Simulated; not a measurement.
# How long does ωB97X take for C2H5FOSi?

C2H5FOSi has 10 atoms, and is taken here with a charge of +1 and with spin multiplicity 2. A run at the ωB97X/ANO-RCC-VTZP level (224 basis functions) finished in 42 s, on 4 threads of an Intel Xeon at 2.8 GHz. Every run below took under a minute.

Neighbour distances include: Si–F 1.60 Å, Si–O 1.63 Å, Si–C 1.85 Å, C–C 1.33 Å. Single points, run with an electronic-structure code. Settings: unrestricted. Hardware for each run: 4 threads of an Intel Xeon at 2.8 GHz.

| Method | Basis | Energy (hartree) | Wall time | Notes |
| --- | --- | --- | --- | --- |
| SVWN5 | def2-TZVP (191 functions) | −540.54614 | 5.5 s | also forces |
| ωB97X | ANO-RCC-VTZP (224 functions) | −544.33177 | 42 s |  |

No cost ratio is given, since the runs differ in settings.

Another geometry was used too. Neighbour distances include: Si–F 1.54 Å, Si–O 1.58 Å, Si–C 1.83 Å, C–C 1.34 Å. The geometry need not be a minimum. Single point, computed with an electronic-structure code. Settings: 6-31G (59 functions); unrestricted. BCCD(T) (no frozen orbitals) took 34 s on 4 threads of an Intel Xeon at 2.8 GHz. Result: energy −541.86875 hartree, correlation energy −0.48549 hartree.

The ωB97X/ANO-RCC-VTZP run was launched with `dft run in.yaml --threads 4 --pin off --events-out ev --progress --plain --max-ram 10444MiB`.

Times are wall-clock times, each measured once on a host shared with other jobs, which makes it rough. The times of the program are those of a development build of December 2026. Unless noted, its times include a search for a lower state from other starts. Results belong to these settings; their convergence is not shown here.
